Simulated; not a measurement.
# How long does PBE0 take for TiSi2?

TiSi2 has 3 atoms, and is taken here with a charge of +1 and with spin multiplicity 2. A run at the PBE0-D4/def2-TZVP level (119 basis functions) needed 19 s, on 4 threads of an Intel Xeon 6975P-C (Granite Rapids). Every run below took under a minute.

Neighbour distances: Ti–Si 2.32 Å, Si–Si 2.27 Å. Single points, computed with an electronic-structure code. Settings: def2-TZVP (119 functions); unrestricted. Each run used 4 threads of an Intel Xeon 6975P-C (Granite Rapids).

| Method | Energy (hartree) | Wall time | Notes |
| --- | --- | --- | --- |
| PBE-D4 | −1427.59561 | 4.3 s | no search from other starts; started from an earlier run |
| r²SCAN-D4 | −1428.00393 | 4.5 s | no search from other starts; started from an earlier run |
| PBE0-D4 | −1427.64123 | 19 s |  |

No ratio to PBE-D4 is drawn for r²SCAN-D4 or PBE0-D4, because of different settings or a start from an earlier run. ⟨S²⟩ of the unrestricted determinant reaches 1.47, against 0.75 for a pure spin state.

The PBE0-D4 run was launched with `dft run in.yaml --threads 4 --pin off --events-out ev --progress --plain --max-ram 3916MiB`.

Each time is the wall time of a single run on a host shared with other jobs, which makes it rough. The program was a development build of December 2026, and later builds may differ in speed. Unless noted, its times include a search for a lower state from other starts. The results hold for the settings shown, and need not be converged.
